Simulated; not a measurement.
# Timings for Mg2HOCl: PBE, CCSD(T) and more

Mg2HOCl has 5 atoms, and is taken here as neutral and with spin multiplicity 1. A run at the CCSD(T)/def2-TZVPP level (151 basis functions) took 55 s, on 2 threads of an Arm Neoverse V2. Every run below took under a minute.

Neighbour distances: Mg–Cl 2.20 Å, Mg–Mg 2.81 Å, Mg–O 1.92 to 1.98 Å, O–H 0.96 Å. Single points, computed with an electronic-structure code. Settings: def2-TZVPP (151 functions). Hardware for each run: 2 threads of an Arm Neoverse V2.
- PBE-D4: 1.8 s; energy −935.85444 hartree
- r²SCAN-D4: 4.8 s; energy −936.24658 hartree
- B3LYP-D4: 2.7 s; energy −936.43121 hartree
- PBE0-D4: 2.4 s; energy −935.92503 hartree, HOMO–LUMO gap 3.17 eV
- ωB97M-V: 9.0 s; energy −936.30079 hartree
- CCSD(T) (8 frozen orbitals): 55 s; energy −935.23412 hartree, correlation energy −0.88658 hartree

At the same numerical settings on the same kind of machine, r²SCAN-D4 took about 2.7 times as long as PBE-D4, ωB97M-V about 5.1 times and CCSD(T) about 31 times.

The CCSD(T) run was launched with `dft run in.yaml --threads 2 --pin off --events-out ev --progress --plain --max-ram 4352MiB`.

Times are wall-clock times, each measured once on a host shared with other jobs, which makes it rough. The program was a development build of December 2026, and later builds may differ in speed. Unless noted, its times include a search for a lower state from other starts. The results hold for the settings shown, and need not be converged.
